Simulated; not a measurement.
# Timings for C3HO: HF and r²SCAN

C3HO has 5 atoms, and is taken here with a charge of +1 and with spin multiplicity 1. A run at the r²SCAN-D4/def2-SVP level (61 basis functions) took 2.5 s, on 2 threads of an Intel Xeon at 2.5 GHz (Skylake/Cascade Lake). Every run below took under ten seconds.

Neighbour distances: C–O 1.14 to 1.22 Å, C–C 1.26 Å, C–H 1.07 Å. Single points, run with an electronic-structure code. Hardware for each run: 2 threads of an Intel Xeon at 2.5 GHz (Skylake/Cascade Lake).
- r²SCAN-D4 (def2-SVP, 61 functions; no search from other starts): 2.5 s; energy −189.19842 hartree
- HF (STO-3G, 21 functions): 0.90 s; energy −185.93261 hartree

No ratio is drawn from the two times, since the runs differ in settings.

The r²SCAN-D4/def2-SVP run was launched with `dft run input.yaml --threads 2 --pin off --max-ram 4350MiB --events-out events.jsonl --progress --plain --runs-dir runs`.

Each time is the wall time of a single run on a shared host, where other jobs can slow it. The times of the program are those of a development build of December 2026. Unless noted, its times include a search for a lower state from other starts. Results belong to these settings; their convergence is not shown here.
